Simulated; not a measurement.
CH7IN2OZr: results and run times by method

CH7IN2OZr (SMILES C[O][Zr]([NH2])([NH2])[I]) has 13 atoms, and is taken here as neutral and with spin multiplicity 1. A run at the CCSD(T)/def2-TZVPP level (328 basis functions) needed 31 s, on one NVIDIA H100 GPU and 2 threads of an AMD EPYC 7R13 (Zen 3). Every run below took under a minute.

Neighbour distances include: Zr–I 2.78 Å, Zr–O 1.90 Å, Zr–N 2.02 to 2.03 Å, C–O 1.39 Å. Single points, run with an electronic-structure code. Settings: core potential. Hardware for each run: one NVIDIA H100 GPU and 2 threads of an AMD EPYC 7R13 (Zen 3).

Method     Basis                       Energy (hartree)  Correlation energy (hartree)  HOMO–LUMO gap (eV)  Dipole (D)  Wall time  Notes
BLYP-D4    def2-TZVPP (328 functions)  −572.00049        –                             4.17                –           3.6 s
revPBE-D4  def2-TZVPP (328 functions)  −572.16449        –                             4.24                –           5.5 s
B97M-V     def2-TZVPP (328 functions)  −572.08316        –                             4.74                –           6.5 s
r²SCAN-D4  def2-TZVPP (328 functions)  −572.15290        –                             4.71                3.88        4.3 s      also forces
BHLYP-D4   def2-TZVPP (328 functions)  −571.87500        –                             8.15                –           20 s
HSE06-D4   def2-TZVPP (328 functions)  −571.86564        –                             5.48                –           18 s
PBE0-D4    def2-TZVPP (328 functions)  −571.88035        –                             6.25                –           7.5 s
B2PLYP     def2-TZVPP (328 functions)  −571.70864        –                             –                   –           17 s       8 frozen orbitals
MP2        def2-QZVPP (601 functions)  −571.21617        −1.97864                      –                   –           22 s       8 frozen orbitals
RPA@PBE    def2-TZVPP (328 functions)  −571.61497        −2.48033                      –                   –           27 s       8 frozen orbitals
CCSD(T)    def2-TZVPP (328 functions)  −570.96970        −1.74846                      –                   –           31 s       8 frozen orbitals

No ratio to BLYP-D4/def2-TZVPP is drawn for the higher levels, because of different settings or a GPU on a shared host. A busy host probably lengthened several of these runs.

The CCSD(T)/def2-TZVPP run was launched with:
    dft run in.yaml --threads 2 --pin off --events-out ev --progress --plain --max-ram 32768MiB --backend cuda --devices 0, --max-vram 18GiB

Times are wall-clock times, each measured once on a shared host, where other jobs can slow it. Other jobs may have used the GPU too. The program was a development build of December 2026, and later builds may differ in speed. Unless noted, its times include a search for a lower state from other starts. The results hold for the settings shown, and need not be converged.
